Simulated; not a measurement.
# How long does CCSD(T) take for C6H4N2?

C6H4N2 (SMILES N#CC1C=CC1C#N) has 12 atoms, and is taken here as neutral and with spin multiplicity 1. A run at the CCSD(T)/def2-SVP level (132 basis functions) needed 19 s, on 4 threads of an Arm Neoverse V1. Every run below took under a minute.

Neighbour distances: C–N 1.16 Å, C–C 1.34 to 1.59 Å, C–H 1.09 to 1.10 Å. Single points, run with an electronic-structure code. Each one ran with 4 threads of an Arm Neoverse V1.
- MP2 (def2-TZVPP, 304 functions; 8 frozen orbitals): 7.5 s; energy −339.78050 hartree, correlation energy −1.30337 hartree
- CCSD(T) (def2-SVP, 132 functions; 8 frozen orbitals): 19 s; energy −339.25748 hartree, correlation energy −1.16378 hartree

No ratio is drawn from the two times, since the runs differ in settings.

Another geometry was used too. Neighbour distances: C–N 1.14 Å, C–C 1.33 to 1.57 Å, C–H 1.07 to 1.09 Å. Single point, run with an electronic-structure code. Settings: def2-SVP (132 functions); no search from other starts. r²SCAN-D4 took 1.8 s on 4 threads of an Arm Neoverse V1. Result: energy −339.98983 hartree.

The CCSD(T)/def2-SVP run was launched with `dft run input.yaml --threads 4 --pin off --max-ram 7830MiB --events-out events.jsonl --progress --plain --runs-dir runs`.

Each time is the wall time of a single run on a shared host, where other jobs can slow it. The program was a development build of December 2026, and later builds may differ in speed. Unless noted, its times include a search for a lower state from other starts. The results hold for the settings shown, and need not be converged.
